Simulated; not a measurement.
CCl2F: results and run times by method

CCl2F has 4 atoms, and is taken here with a charge of −1 and with spin multiplicity 1. A run at the CCSD(T)/def2-TZVPPD level (179 basis functions) finished in 42 s, on 2 threads of an AMD EPYC 7B13 (Zen 3). Every run below took under a minute.

Neighbour distances: C–Cl 1.95 Å, C–F 1.37 Å. Single points, computed with an electronic-structure code. Settings: def2-TZVPPD (179 functions). Each run used 2 threads of an AMD EPYC 7B13 (Zen 3).

Method     Energy (hartree)  Correlation energy (hartree)  HOMO–LUMO gap (eV)  Wall time  Notes
PBE-D4     −1057.93777       –                             –                   1.5 s
r²SCAN-D4  −1058.32028       –                             –                   2.8 s
B3LYP-D4   −1058.47769       –                             –                   2.5 s
PBE0-D4    −1057.99835       –                             5.02                2.2 s
ωB97M-V    −1058.36108       –                             –                   6.0 s
CCSD(T)    −1057.23172       −0.87698                      –                   42 s       12 frozen orbitals

At the same numerical settings on the same kind of machine, r²SCAN-D4 took about 1.9 times as long as PBE-D4, ωB97M-V about 4.1 times and CCSD(T) about 28 times.

The CCSD(T) run was launched with:
    dft run in.yaml --threads 2 --pin off --events-out ev --progress --plain --max-ram 4352MiB

Times are wall-clock times, each measured once on a host shared with other jobs, which makes it rough. The program was a development build of December 2026, and later builds may differ in speed. Unless noted, its times include a search for a lower state from other starts. Results belong to these settings; their convergence is not shown here.
